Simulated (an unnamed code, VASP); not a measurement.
# How long does r²SCAN take for CdPbCl4?

The system is a crystal of composition CdPbCl4. A relaxation of cell and atoms at the r²SCAN+rVV10 level (6 atoms, 6×6×6 k mesh) needed 5.2 min in the unnamed code, on 2 threads of an Intel Xeon Platinum 8488C (Sapphire Rapids).

Starting cell: 6 atoms, space group I222, edges of 5.971 Å, angles of 103°, 113.2° and 112.4°, 27.06 Å³ per atom. Relaxation of cell and atoms, computed with the unnamed code. Further output: fields on a grid. Settings: plane waves to 500 eV with PAW; a 6×6×6 k mesh; no spin polarisation. r²SCAN+rVV10 took 5.2 min on 2 threads of an Intel Xeon Platinum 8488C (Sapphire Rapids). Result: relaxed volume 26.65 Å³/atom, gap 3.59 eV.

The cell is the same as at the start above. Single point with forces and stress, computed with VASP 6.6.1. Settings: plane waves to 500 eV with PAW (Cd, Cl, Pb_d); a 6×6×6 k mesh; no spin polarisation; PBEsol. Result: gap 2.99 eV, pressure 0.1 GPa, largest force 0.046 eV/Å.

The r²SCAN+rVV10 run was launched with `dft run input.yaml --threads 2 --pin off --max-ram 2211MiB --backend cpu --events-out ev --progress --plain --runs-dir out`.

Each time is the wall time of a single run on a shared host, where other jobs can slow it. The times of the unnamed code are those of a development build of December 2026. Gaps are read on the k mesh, which can miss the band edges. The results hold for the settings shown, and need not be converged.
